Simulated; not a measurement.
# What PBE and CCSD(T) cost for CH3BF

CH3BF has 6 atoms, and is taken here with a charge of −1 and with spin multiplicity 1. A run at the CCSD(T)/def2-TZVPPD level (165 basis functions) needed 29 s, on 2 threads of an Arm Neoverse V1. Every run below took under a minute.

Neighbour distances: B–F 1.46 Å, C–H 1.11 Å, B–H 1.26 Å. No bond of normal length joins CH2 and BHF, which come within 1.75 Å. Single points, run with an electronic-structure code. Settings: def2-TZVPPD (165 functions). Each one ran with 2 threads of an Arm Neoverse V1.
- PBE-D4: 1.5 s; energy −164.29131 hartree
- r²SCAN-D4: 3.5 s; energy −164.39415 hartree
- B3LYP-D4: 2.1 s; energy −164.50475 hartree
- PBE0-D4: 1.8 s; energy −164.29567 hartree, HOMO–LUMO gap 3.53 eV
- ωB97M-V: 7.0 s; energy −164.42653 hartree
- CCSD(T) (3 frozen orbitals): 29 s; energy −164.18216 hartree, correlation energy −0.58073 hartree

On like hardware and at like settings, r²SCAN-D4 took about 2.4 times as long as PBE-D4, ωB97M-V about 4.8 times and CCSD(T) about 20 times. The highest filled level lies above zero in at least one run, where the extra charge is then held only by the finite basis.

The CCSD(T) run was launched with `dft run in.yaml --threads 2 --pin off --events-out ev --progress --plain --max-ram 4352MiB`.

Times are wall-clock times, each measured once on a host shared with other jobs, which makes it rough. The times of the program are those of a development build of December 2026. Unless noted, its times include a search for a lower state from other starts. The results hold for the settings shown, and need not be converged.
